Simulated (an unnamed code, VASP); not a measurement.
# Ba2MnO3 at 2 levels of theory: results, times and hardware

The system is a periodic cell of composition Ba2MnO3. A run at the r²SCAN+U level (24 atoms, 4×4×2 k mesh) needed 11 min in VASP, on one NVIDIA H100 GPU and 4 MPI ranks on an AMD EPYC 7R13 (Zen 3).

Starting cell: 24 atoms, space group C2/c, edges of 6.487, 6.487 and 12.742 Å, angles of 91.8°, 91.8° and 128.1°, 17.54 Å³ per atom. Relaxation of cell and atoms, computed with the unnamed code. Further output: populations. Settings: plane waves to 420 eV with PAW; a 6×6×2 k mesh; spin-polarised; PBE. Result: relaxed volume 17.52 Å³/atom, gap 1.48 eV.

Another cell: 24 atoms, space group Cc, edges of 6.486, 6.486 and 12.707 Å, angles of 91.7°, 91.7° and 126.4°, 17.88 Å³ per atom. Single point with forces and stress, computed with VASP 6.6.1. Settings: plane waves to 660 eV with PAW (Ba_sv, Mn_pv, O); a 4×4×2 k mesh; no spin polarisation. r²SCAN+U (U = 2.7 eV on Mn) took 11 min on one NVIDIA H100 GPU and 4 MPI ranks on an AMD EPYC 7R13 (Zen 3). Result: gap 0.21 eV, pressure −2.5 GPa, largest force 1.634 eV/Å.

The forces show that the atoms are well away from equilibrium. The time of r²SCAN+U includes a first step with PBE, which took 5.4 min. A busy host probably lengthened the run of r²SCAN+U.

Each step of the r²SCAN+U run was launched with `mpirun -np 4 vasp_std > vasp.out`.

Each time is the wall time of a single run on a shared host, where other jobs can slow it. Other jobs may have used the GPU too. The unnamed code was a development build of December 2026. Gaps are read on the k mesh, which can miss the band edges. Results belong to these settings; their convergence is not shown here.
